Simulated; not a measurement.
# In4As3N at 2 levels of theory: results, times and hardware

The system is a crystal of composition In4As3N. A run at the r²SCAN level (8 atoms, 8×8×8 k mesh) took 2.3 min, on 4 threads of an AMD EPYC (Zen 3). Every run below took under five minutes.

Cell: 8 atoms, space group R3m, edges of 13.782 Å, angles of 17.2°, 25.06 Å³ per atom. Single points with forces, stress and bands on a path, run with an electronic-structure code. Settings: an 8×8×8 k mesh; no spin polarisation. Each run used 4 threads of an AMD EPYC (Zen 3).

| Method | Basis | Gap (eV) | Pressure (GPa) | Largest force (eV/Å) | Wall time |
| --- | --- | --- | --- | --- | --- |
| PBE | PAW, 420 eV | none | 2.3 | 0.122 | 63 s |
| r²SCAN | PAW, 500 eV | none | 0.0 | 0.024 | 2.3 min |

No cost ratio is given, since the runs differ in settings.

Starting cell: 8 atoms, space group R3m, edges of 13.962 Å, angles of 17.2°, 26.02 Å³ per atom. Relaxation of cell and atoms, run with an electronic-structure code. Settings: plane waves to 500 eV with PAW; a 6×6×6 k mesh; no spin polarisation. r²SCAN took 4.8 min on 4 threads of an AMD EPYC (Zen 3). Result: relaxed volume 25.06 Å³/atom, no gap.

The r²SCAN (single point) run was launched with `dft run input.yaml --threads 4 --pin off --max-ram 6451MiB --backend cpu --events-out ev --progress --plain --runs-dir out`.

Times are wall-clock times, each measured once on a host shared with other jobs, which makes it rough. The times of the program are those of a development build of December 2026. The results hold for the settings shown, and need not be converged.
